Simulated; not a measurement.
# Timings for SiSbH3O4Cl2: PBE, CCSD(T) and more

SiSbH3O4Cl2 has 11 atoms, and is taken here as neutral and with spin multiplicity 1. A run at the CCSD(T)/def2-SVP level (128 basis functions) finished in 18 s, on 8 threads of an Intel Xeon Platinum 8488C (Sapphire Rapids).

Neighbour distances: Sb–Cl 2.39 Å, Sb–O 1.94 Å, Si–O 1.64 to 1.68 Å, O–H 0.96 Å. Single points, computed with an electronic-structure code. Settings: core potential. Hardware for each run: 8 threads of an Intel Xeon Platinum 8488C (Sapphire Rapids).

| Method | Basis | Energy (hartree) | Dipole (D) | Wall time | Notes |
| --- | --- | --- | --- | --- | --- |
| LDA | def2-TZVPP | −1746.75058 | 4.01 | 2.1 s | also forces |
| PBE-D4 | def2-TZVPP | −1752.54032 | 3.96 | 2.7 s | also forces |
| B97M-V | def2-TZVPP | −1752.96578 | 4.13 | 7.2 s | also forces |
| r²SCAN-D4 | def2-TZVPP | −1753.24171 | 4.05 | 4.2 s | also forces |
| B3LYP-D4 | def2-TZVPP | −1753.51724 | 4.28 | 6.2 s | also forces |
| PBE0-D4 | def2-TZVPP | −1752.64011 | 4.19 | 5.7 s | also forces |
| ωB97M-V | def2-TZVPP | −1753.19345 | 4.28 | 11 s | also forces |
| PBE-QIDH | def2-TZVPP | −1752.14104 | – | 7.0 s |  |
| MP2 | def2-TZVPP | −1750.69217 | – | 6.4 s |  |
| CCSD(T) | def2-SVP (128 functions) | −1749.34073 | – | 18 s |  |

At the same numerical settings on the same kind of machine, r²SCAN-D4/def2-TZVPP took about 1.5 times as long as PBE-D4/def2-TZVPP, and ωB97M-V/def2-TZVPP about 3.9 times. No ratio to PBE-D4/def2-TZVPP is drawn for PBE-QIDH/def2-TZVPP, MP2/def2-TZVPP or CCSD(T)/def2-SVP, since the runs differ in settings.

The CCSD(T)/def2-SVP run was launched with `dft run input.yaml --threads 8 --pin off --max-ram 18432MiB --backend cpu --events-out ev --progress --plain --runs-dir out`.

Times are wall-clock times, each measured once on a host shared with other jobs, which makes it rough. The times of the program are those of a development build of December 2026. Unless noted, its times include a search for a lower state from other starts. The results hold for the settings shown, and need not be converged.
